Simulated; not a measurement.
# AlSiNH2: results and run times by method

AlSiNH2 (SMILES N#[Si][AlH2]) has 5 atoms, and is taken here as neutral and with spin multiplicity 1. A run at the CCSD(T)/def2-TZVPP level (143 basis functions) took 9.0 s, on 2 threads of an Arm Neoverse V2. Every run below took under ten seconds.

Neighbour distances: Al–Si 2.45 Å, Si–N 1.57 Å, Al–H 1.57 Å. Single points, computed with an electronic-structure code. Settings: def2-TZVPP (143 functions). Each one ran with 2 threads of an Arm Neoverse V2.
- PBE-D4: 0.90 s; energy −587.45731 hartree
- r²SCAN-D4: 2.2 s; energy −587.71070 hartree
- B3LYP-D4: 1.3 s; energy −587.84542 hartree
- PBE0-D4: 1.2 s; energy −587.48871 hartree, HOMO–LUMO gap 3.77 eV
- ωB97M-V: 4.6 s; energy −587.73246 hartree
- CCSD(T) (11 frozen orbitals): 9.0 s; energy −586.81346 hartree, correlation energy −0.45601 hartree

At the same numerical settings on the same kind of machine, ωB97M-V took about 2.0 times as long as r²SCAN-D4, and CCSD(T) about 4.0 times.

The CCSD(T) run was launched with `dft run in.yaml --threads 2 --pin off --events-out ev --progress --plain --max-ram 4352MiB`.

Each time is the wall time of a single run on a host shared with other jobs, which makes it rough. The times of the program are those of a development build of December 2026. Unless noted, its times include a search for a lower state from other starts. The results hold for the settings shown, and need not be converged.
